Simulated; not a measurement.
# What HF and r²SCAN cost for AlSi2HO

AlSi2HO has 5 atoms, and is taken here as neutral and with spin multiplicity 1. A run at the r²SCAN-D4/def2-SVP level (73 basis functions) took 1.3 s, on 1 thread of an Intel Xeon 6975P-C (Granite Rapids). Every run below took under ten seconds.

Neighbour distances: Si–Si 2.26 Å, Al–Si 2.55 Å, Al–O 1.57 Å, Al–H 1.67 Å. Single points, computed with an electronic-structure code. Each run used 1 thread of an Intel Xeon 6975P-C (Granite Rapids).
- r²SCAN-D4 (def2-SVP, 73 functions; no search from other starts): 1.3 s; energy −896.67256 hartree, HOMO–LUMO gap 1.13 eV
- HF (STO-3G, 33 functions): 0.26 s; energy −884.34842 hartree

No cost ratio is given, since the runs differ in settings.

The r²SCAN-D4/def2-SVP run was launched with `dft run input.yaml --threads 1 --pin off --max-ram 2610MiB --events-out events.jsonl --progress --plain --runs-dir runs`.

Times are wall-clock times, each measured once on a shared host, where other jobs can slow it. The times of the program are those of a development build of December 2026. Unless noted, its times include a search for a lower state from other starts. Results belong to these settings; their convergence is not shown here.
